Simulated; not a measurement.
# Timings for Li4NbO4: PBE and r²SCAN

The system is a crystal of composition Li4NbO4. A run at the r²SCAN level (18 atoms, 6×6×5 k mesh) took 3.1 min, on 1 thread of an Intel Xeon 6975P-C (Granite Rapids). Every run below took under five minutes.

Cell: 18 atoms, space group Cmcm, edges of 5.516, 5.516 and 6.540 Å, angles of 90°, 90° and 79.5°, 10.87 Å³ per atom. Single points with forces, stress, populations and field gradients, run with an electronic-structure code. Settings: a 6×6×5 k mesh; spin-polarised. Hardware for each run: 1 thread of an Intel Xeon 6975P-C (Granite Rapids).

| Method | Basis | Gap (eV) | Pressure (GPa) | Largest force (eV/Å) | Wall time |
| --- | --- | --- | --- | --- | --- |
| PBE | PAW, 420 eV | 0.54 | −1.2 | 0.140 | 1.9 min |
| r²SCAN | PAW, 500 eV | 1.26 | −3.4 | 0.179 | 3.1 min |

No cost ratio is given, since the runs differ in settings.

The r²SCAN run was launched with `dft run input.yaml --threads 1 --pin off --max-ram 3072MiB --backend cpu --events-out ev --progress --plain --runs-dir out`.

Times are wall-clock times, each measured once on a host shared with other jobs, which makes it rough. The program was a development build of December 2026, and later builds may differ in speed. With spin, its times can include a search for a lower state. Gaps are read on the k mesh, which can miss the band edges. Results belong to these settings; their convergence is not shown here.
